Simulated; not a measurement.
# How long does r²SCAN take for Be3Ir?

The system is a crystal of composition Be3Ir. A relaxation of cell and atoms at the r²SCAN level (4 atoms, 6×6×6 k mesh) took 8.2 s, on 1 thread of an Arm Neoverse V2. Every run below took under ten seconds.

Starting cell: 4 atoms, space group Fm-3m, edges of 3.880 Å, angles of 60°, 10.33 Å³ per atom. Relaxations of cell and atoms, computed with an electronic-structure code. Settings: a 6×6×6 k mesh; no spin polarisation.
- PBE (plane waves to 420 eV with PAW): 3.8 s on 1 thread of an Intel Xeon Platinum 8488C (Sapphire Rapids); relaxed volume 9.80 Å³/atom, no gap
- r²SCAN (plane waves to 500 eV with PAW): 8.2 s on 1 thread of an Arm Neoverse V2; relaxed volume 9.69 Å³/atom, no gap

No cost ratio is given, since the runs differ in hardware and settings.

The r²SCAN run was launched with `dft run input.yaml --threads 1 --pin off --max-ram 3072MiB --backend cpu --events-out ev --progress --plain --runs-dir out`.

Times are wall-clock times, each measured once on a shared host, where other jobs can slow it. The times of the program are those of a development build of December 2026. The results hold for the settings shown, and need not be converged.
